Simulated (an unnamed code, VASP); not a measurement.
# The cost of calculations on Zr9O18

The system is a slab of composition Zr9O18. A run at the r²SCAN+rVV10 level (27 atoms, 9×9×1 k mesh) needed 21 s in the unnamed code, on one NVIDIA H100 GPU and 4 threads of an AMD EPYC 7R13 (Zen 3).

Cell: 27 atoms, edges of 6.220, 6.220 and 24.808 Å, angles of 90°, 90° and 120°. Single point with forces, run with the unnamed code. Settings: plane waves to 500 eV with PAW (an earlier set); a 9×9×1 k mesh; no spin polarisation. r²SCAN+rVV10 took 21 s on one NVIDIA H100 GPU and 4 threads of an AMD EPYC 7R13 (Zen 3). Result: gap 2.94 eV, largest force 3.543 eV/Å.

The forces show that the atoms are well away from equilibrium.

Another structure of this composition: 27 atoms, edges of 6.266, 6.266 and 24.891 Å, angles of 90°, 90° and 120°. Single point with forces, stress and fields on a grid, run with VASP 6.6.1. Settings: plane waves to 520 eV with PAW (O, Zr_sv); a 6×6×1 k mesh; no spin polarisation; PBE. Result: gap 3.59 eV, largest force 0.029 eV/Å.

Another structure of this composition, at the start: 27 atoms, edges of 3.601, 5.228 and 29.406 Å, angles of 90°. Relaxation of the atoms, run with the unnamed code. Further output: fields on a grid. Settings: plane waves to 500 eV with PAW; a 7×5×1 k mesh; no spin polarisation. r²SCAN took 6.0 min on 4 threads of an AMD EPYC 9R45 (Zen 5). Result: gap 3.92 eV.

The r²SCAN run was launched with `dft run input.yaml --threads 4 --pin off --max-ram 10240MiB --backend cpu --events-out ev --progress --plain --runs-dir out`.

Times are wall-clock times, each measured once on a host shared with other jobs, which makes it rough. Other jobs may have used the GPU too. The unnamed code was a development build of December 2026, and later builds may differ in speed. Gaps lie between the cell's highest filled and lowest empty level on the k mesh. Results belong to these settings; their convergence is not shown here.
